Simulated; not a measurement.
# Timings for BSiNH4O: LDA, CCSD(T) and more

BSiNH4O (SMILES OB1N[SiH2]1) has 8 atoms, and is taken here as neutral and with spin multiplicity 1. A run at the CCSD(T)/def2-TZVPP level (191 basis functions) needed 47 s, on 2 threads of an Arm Neoverse V1. Every run below took under a minute.

Neighbour distances include: Si–N 1.76 Å, B–Si 1.92 Å, B–O 1.35 Å, B–N 1.39 Å. Single points, run with an electronic-structure code. Each one ran with 2 threads of an Arm Neoverse V1.

| Method | Basis | Energy (hartree) | Correlation energy (hartree) | HOMO–LUMO gap (eV) | Dipole (D) | Wall time | Notes |
| --- | --- | --- | --- | --- | --- | --- | --- |
| LDA | def2-TZVPP (191 functions) | −444.41766 | – | 4.74 | – | 1.2 s |  |
| revPBE-D4 | def2-TZVPP (191 functions) | −446.75784 | – | 4.86 | – | 2.0 s |  |
| B97M-V | def2-TZVPP (191 functions) | −446.75759 | – | 5.29 | – | 8.5 s |  |
| r²SCAN-D4 | def2-TZVPP (191 functions) | −446.74188 | – | 5.41 | 2.46 | 4.7 s | also forces |
| HSE06-D4 | def2-TZVPP (191 functions) | −446.53943 | – | 6.01 | – | 2.9 s |  |
| PBE0-D4 | def2-TZVPP (191 functions) | −446.55415 | – | 6.78 | – | 2.6 s |  |
| r²SCAN0-D4 | def2-TZVPP (191 functions) | −446.71746 | – | 7.15 | – | 4.4 s |  |
| PBE-QIDH | def2-TZVPP (191 functions) | −446.44054 | – | – | – | 4.8 s | 8 frozen orbitals |
| MP2 | def2-QZVPP (361 functions) | −446.11133 | −0.71007 | – | – | 15 s | 8 frozen orbitals |
| RPA@PBE | def2-TZVPP (191 functions) | −446.41378 | −1.07679 | – | – | 4.8 s | 8 frozen orbitals |
| CCSD(T) | def2-TZVPP (191 functions) | −446.09995 | −0.71525 | – | – | 47 s | 8 frozen orbitals |

At the same numerical settings on the same kind of machine, PBE-QIDH/def2-TZVPP took about 4.0 times as long as LDA/def2-TZVPP, RPA@PBE/def2-TZVPP about 4.0 times and CCSD(T)/def2-TZVPP about 39 times. No ratio to LDA/def2-TZVPP is drawn for r²SCAN-D4/def2-TZVPP or MP2/def2-QZVPP, since the runs differ in settings.

The CCSD(T)/def2-TZVPP run was launched with `dft run in.yaml --threads 2 --pin off --events-out ev --progress --plain --max-ram 4352MiB`.

Times are wall-clock times, each measured once on a shared host, where other jobs can slow it. The program was a development build of December 2026, and later builds may differ in speed. Unless noted, its times include a search for a lower state from other starts. The results hold for the settings shown, and need not be converged.
